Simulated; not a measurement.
# GaNH6S: results and run times by method

GaNH6S has 9 atoms, and is taken here as neutral and with spin multiplicity 1. A run at the CCSD(T)/def2-TZVPP level (205 basis functions) took 1.9 min, on 4 threads of an AMD EPYC. Every run below took under five minutes.

Neighbour distances include: Ga–S 2.59 Å, Ga–N 1.92 Å, Ga–H 1.56 Å, S–H 1.34 to 1.44 Å. The geometry comes from a search for a transition state. Single points, run with an electronic-structure code. Each one ran with 4 threads of an AMD EPYC.

| Method | Basis | Energy (hartree) | Correlation energy (hartree) | HOMO–LUMO gap (eV) | Wall time | Notes |
| --- | --- | --- | --- | --- | --- | --- |
| BLYP-D4 | def2-TZVPP (205 functions) | −2381.50128 | – | – | 3.2 s |  |
| PBE-D4 | def2-TZVPP (205 functions) | −2380.91821 | – | – | 3.2 s |  |
| B97M-V | def2-TZVPP (205 functions) | −2380.97200 | – | – | 12 s |  |
| r²SCAN-D4 | def2-TZVPP (205 functions) | −2381.38287 | – | – | 6.5 s |  |
| HF | STO-3G (38 functions) | −2351.25891 | – | – | 0.67 s |  |
| B3LYP-D4 | def2-TZVPP (205 functions) | −2381.53610 | – | – | 4.7 s |  |
| PBE0-D4 | def2-TZVPP (205 functions) | −2380.99437 | – | 7.16 | 4.6 s |  |
| ωB97M-V | def2-TZVPP (205 functions) | −2381.28196 | – | – | 15 s |  |
| B2PLYP | def2-TZVPP (205 functions) | −2380.90634 | – | – | 12 s | 15 frozen orbitals |
| MP2 | def2-QZVPP (396 functions) | −2379.75546 | −0.95091 | – | 37 s | 15 frozen orbitals |
| RPA@PBE | def2-TZVPP (205 functions) | −2379.79659 | −1.10587 | – | 12 s | 15 frozen orbitals |
| CCSD(T) | def2-TZVPP (205 functions) | −2379.48097 | −0.73108 | – | 1.9 min | 15 frozen orbitals |

At the same numerical settings on the same kind of machine, B2PLYP/def2-TZVPP took about 3.6 times as long as PBE-D4/def2-TZVPP, RPA@PBE/def2-TZVPP about 3.7 times and CCSD(T)/def2-TZVPP about 36 times. No ratio to PBE-D4/def2-TZVPP is drawn for MP2/def2-QZVPP, since the runs differ in settings.

The CCSD(T)/def2-TZVPP run was launched with `dft run in.yaml --threads 4 --pin off --events-out ev --progress --plain --max-ram 9574MiB`.

Each time is the wall time of a single run on a host shared with other jobs, which makes it rough. The times of the program are those of a development build of December 2026. Unless noted, its times include a search for a lower state from other starts. Results belong to these settings; their convergence is not shown here.
